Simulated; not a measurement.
# How long does HSE06 take for CuGa47N48?

The system is a supercell of composition CuGa47N48 with a charge of −2 per cell. A run at the HSE06 level (96 atoms, 1×1×1 shifted k mesh) finished in 31 s, on one NVIDIA H100 GPU and 4 threads of an AMD EPYC 7R13 (Zen 3), building on an earlier run. Every run below took under a minute.

Cell: 96 atoms, edges of 11.150, 11.150 and 10.487 Å, angles of 90°, 90° and 120°, 11.76 Å³ per atom. Single points with forces, computed with an electronic-structure code. Settings: a 1×1×1 shifted k mesh; no spin polarisation. Each run used one NVIDIA H100 GPU and 4 threads of an AMD EPYC 7R13 (Zen 3).

| Method | Basis | Gap (eV) | Largest force (eV/Å) | Wall time | Notes |
| --- | --- | --- | --- | --- | --- |
| PBE | PAW (an earlier set), 420 eV | 1.10 | 0.027 | 4.2 s | started from an earlier run |
| r²SCAN | PAW (an earlier set), 500 eV | 1.26 | 0.210 | 7.0 s |  |
| HSE06 | PAW (an earlier set), 420 eV | 2.46 | 0.487 | 31 s | started from an earlier run; also populations and analysis of states |

No ratio to PBE is drawn for r²SCAN or HSE06, since the runs differ in settings. The gap is 1.36 eV wider with HSE06 than with PBE.

Another structure of this composition, at the start: 96 atoms, edges of 9.548, 11.025 and 10.371 Å, angles of 90°, 11.37 Å³ per atom. Relaxation of the atoms, computed with an electronic-structure code. Further output: populations and analysis of states. Settings: plane waves to 420 eV with PAW; a 1×1×1 shifted k mesh; no spin polarisation; symmetry off. HSE06 took 50 s on one NVIDIA GB200 GPU and 8 threads of an Arm Neoverse V2. Result: gap 2.45 eV.

The HSE06 (relaxation) run was launched with `dft run in.yaml --threads 8 --pin off --max-ram 118750MiB --runs-dir r --events-out ev --progress --plain --backend cuda --devices 0, --max-vram 170GiB`.

Each time is the wall time of a single run on a host shared with other jobs, which makes it rough. Other jobs may have used the GPU too. The program was a development build of December 2026, and later builds may differ in speed. Gaps lie between the cell's highest filled and lowest empty level on the k mesh. Results belong to these settings; their convergence is not shown here.
